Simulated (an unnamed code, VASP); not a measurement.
# What r²SCAN cost for Rh3SbN4

The system is a crystal of composition Rh3SbN4. A relaxation of cell and atoms at the r²SCAN+rVV10 level (8 atoms, 6×6×6 k mesh) finished in 75 min in VASP, with 1 MPI rank on an Intel Xeon (Emerald Rapids).

Starting cell: 8 atoms, space group I-42m, edges of 5.366 Å, angles of 123.7°, 123.7° and 83.6°, 12.80 Å³ per atom. Relaxation of cell and atoms, computed with VASP 6.6.1. Settings: plane waves to 660 eV with PAW (N, Rh_pv, Sb); a 6×6×6 k mesh; no spin polarisation. r²SCAN+rVV10 took 75 min with 1 MPI rank on an Intel Xeon (Emerald Rapids). Result: relaxed volume 12.93 Å³/atom, no gap.

The time of r²SCAN+rVV10 includes a first relaxation with PBE, which took 18 min.

Starting cell: 8 atoms, space group I-42m, edges of 5.295 Å, angles of 131.3°, 131.3° and 71.3°, 10.24 Å³ per atom. Relaxation of cell and atoms, computed with the unnamed code. Settings: plane waves to 420 eV with PAW; an 8×8×8 k mesh; no spin polarisation; PBEsol. Result: relaxed volume 12.80 Å³/atom, no gap.

Each step of the r²SCAN+rVV10 run was launched with `mpirun -np 1 vasp_std > vasp.out`.

Each time is the wall time of a single run on a host shared with other jobs, which makes it rough. The unnamed code was a development build of December 2026. Results belong to these settings; their convergence is not shown here.
